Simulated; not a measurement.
# ErH12O6: results and run times by method

ErH12O6 has 19 atoms, and is taken here with a charge of +3 and with spin multiplicity 4, which need not be its ground state. A run at the MP2/def2-SVP level (225 basis functions) needed 5.0 min, on 4 threads of an Intel Xeon at 2.5 GHz, building on an earlier run.

Neighbour distances: Er–O 2.31 Å, O–H 0.99 Å. Single points, run with an electronic-structure code. Settings: unrestricted; no search from other starts; core potential. Each one ran with 4 threads of an Intel Xeon at 2.5 GHz.
- PBE-D4 (def2-TZVP, 354 functions; started from an earlier run): 65 s; energy −1473.07948 hartree
- r²SCAN-D4 (def2-TZVP, 354 functions; started from an earlier run): 3.1 min; energy −1472.85541 hartree
- HSE06-D4 (def2-SVP, 225 functions; also forces): 1.8 min; energy −1472.26982 hartree
- PBE0-D4 (def2-SVP, 225 functions; started from an earlier run): 2.9 min; energy −1472.27922 hartree
- ωB97M-V (def2-TZVP, 354 functions; started from an earlier run): 11 min; energy −1472.73022 hartree
- MP2 (def2-SVP, 225 functions; 10 frozen orbitals; started from an earlier run): 5.0 min; energy −1469.81405 hartree, correlation energy −2.26164 hartree

No ratio to PBE-D4/def2-TZVP is drawn for the higher levels, because of different settings or a start from an earlier run.

The MP2/def2-SVP run was launched with `dft run in.yaml --threads 4 --pin off --events-out ev --progress --plain --max-ram 6963MiB`.

Times are wall-clock times, each measured once on a shared host, where other jobs can slow it. The times of the program are those of a development build of December 2026. Results belong to these settings; their convergence is not shown here.
